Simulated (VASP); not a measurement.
# Cs2NbTlF6 at 3 levels of theory: results, times and hardware

The system is a crystal of composition Cs2NbTlF6. A run at the r²SCAN-D3(BJ) level (10 atoms, 3×3×3 k mesh) needed 8.0 min in VASP, with 1 MPI rank on an AMD EPYC 7R13 (Zen 3).

Cell: 10 atoms, space group Fm-3m, edges of 6.809 Å, angles of 60°, 22.33 Å³ per atom. Single points with forces and stress, computed with VASP 6.6.1. Settings: a 3×3×3 k mesh; no spin polarisation.
- LDA (plane waves to 600 eV with PAW (Cs_sv, F, Nb_sv, Tl_d)): 55 s with 1 MPI rank on an Intel Xeon Platinum 8488C (Sapphire Rapids); no gap, pressure −5.9 GPa, largest force 0.761 eV/Å
- PBEsol-D3(BJ) (plane waves to 520 eV with PAW (Cs_sv, F, Nb_sv, Tl_d); also fields on a grid): 3.2 min with 1 MPI rank on an Intel Xeon 6975P-C (Granite Rapids); no gap, pressure −4.5 GPa, largest force 0.594 eV/Å
- r²SCAN-D3(BJ) (plane waves to 660 eV with PAW (Cs_sv, F, Nb_sv, Tl_d)): 8.0 min with 1 MPI rank on an AMD EPYC 7R13 (Zen 3); no gap, pressure −3.3 GPa, largest force 0.445 eV/Å

No ratio to LDA is drawn for r²SCAN-D3(BJ), since the runs differ in hardware and settings. The time of r²SCAN-D3(BJ) includes a first step with PBE, which took 2.1 min. A busy host probably lengthened the run of r²SCAN-D3(BJ).

Each step of the r²SCAN-D3(BJ) run was launched with `mpirun -np 1 vasp_std > vasp.out`.

Each time is the wall time of a single run on a host shared with other jobs, which makes it rough. The results hold for the settings shown, and need not be converged.
